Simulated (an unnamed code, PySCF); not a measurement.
# How long does CCSD(T) take for C4H8Cl2?

C4H8Cl2 (SMILES CC(Cl)CCCl) has 14 atoms, and is taken here as neutral and with spin multiplicity 1. A run at the CCSD(T)/def2-TZVPP level (320 basis functions) took 11 s in the unnamed code, on one NVIDIA H100 GPU and 2 threads of an AMD EPYC 7R13 (Zen 3).

Neighbour distances: C–Cl 1.78 to 1.80 Å, C–C 1.51 to 1.52 Å, C–H 1.09 to 1.10 Å. Single points, run with the unnamed code. Hardware for each run: one NVIDIA H100 GPU and 2 threads of an AMD EPYC 7R13 (Zen 3).

| Method | Basis | Energy (hartree) | Correlation energy (hartree) | HOMO–LUMO gap (eV) | Dipole (D) | Wall time | Notes |
| --- | --- | --- | --- | --- | --- | --- | --- |
| LDA | def2-TZVPP (320 functions) | −1073.27897 | – | 6.30 | – | 7.5 s |  |
| revPBE-D4 | def2-TZVPP (320 functions) | −1077.55899 | – | 6.45 | – | 4.4 s |  |
| B97M-V | def2-TZVPP (320 functions) | −1077.50767 | – | 7.14 | – | 4.6 s |  |
| r²SCAN-D4 | def2-TZVPP (320 functions) | −1077.58405 | – | 7.03 | 2.36 | 2.9 s | also forces |
| HSE06-D4 | def2-TZVPP (320 functions) | −1077.22953 | – | 8.09 | – | 4.2 s |  |
| PBE0-D4 | def2-TZVPP (320 functions) | −1077.25565 | – | 8.88 | – | 4.3 s |  |
| r²SCANh-D4 | def2-TZVPP (320 functions) | −1077.57673 | – | 7.95 | – | 8.5 s |  |
| PBE-QIDH | def2-TZVPP (320 functions) | −1077.06017 | – | – | – | 6.5 s | 14 frozen orbitals |
| MP2 | def2-QZVPP (608 functions) | −1076.41560 | −1.16032 | – | – | 7.5 s | 14 frozen orbitals |
| RPA@PBE | def2-TZVPP (320 functions) | −1076.94872 | −1.78797 | – | – | 9.0 s | 14 frozen orbitals |
| CCSD(T) | def2-TZVPP (320 functions) | −1076.41724 | −1.19471 | – | – | 11 s | 14 frozen orbitals |

No ratio to LDA/def2-TZVPP is drawn for the higher levels, because of different settings or a GPU on a shared host.

Another geometry was used too. Neighbour distances: C–Cl 1.78 to 1.80 Å, C–C 1.52 Å, C–H 1.09 Å. Single points, computed with PySCF 2.14.0. Settings: 6-31G* (108 functions). Hardware for each run: 1 thread of an Intel Xeon at 2.7 GHz.

| Method | Energy (hartree) | HOMO–LUMO gap (eV) | Dipole (D) | Notes |
| --- | --- | --- | --- | --- |
| B3LYP | −1077.64000 | 8.56 | 2.43 |  |
| B2PLYP | −1077.10658 | – | – | 14 frozen orbitals |

The CCSD(T)/def2-TZVPP run was launched with `dft run in.yaml --threads 2 --pin off --events-out ev --progress --plain --max-ram 32768MiB --backend cuda --devices 0, --max-vram 18GiB`.

Times are wall-clock times, each measured once on a shared host, where other jobs can slow it. Other jobs may have used the GPU too. The times of the unnamed code are those of a development build of December 2026. Unless noted, its times include a search for a lower state from other starts. The results hold for the settings shown, and need not be converged.
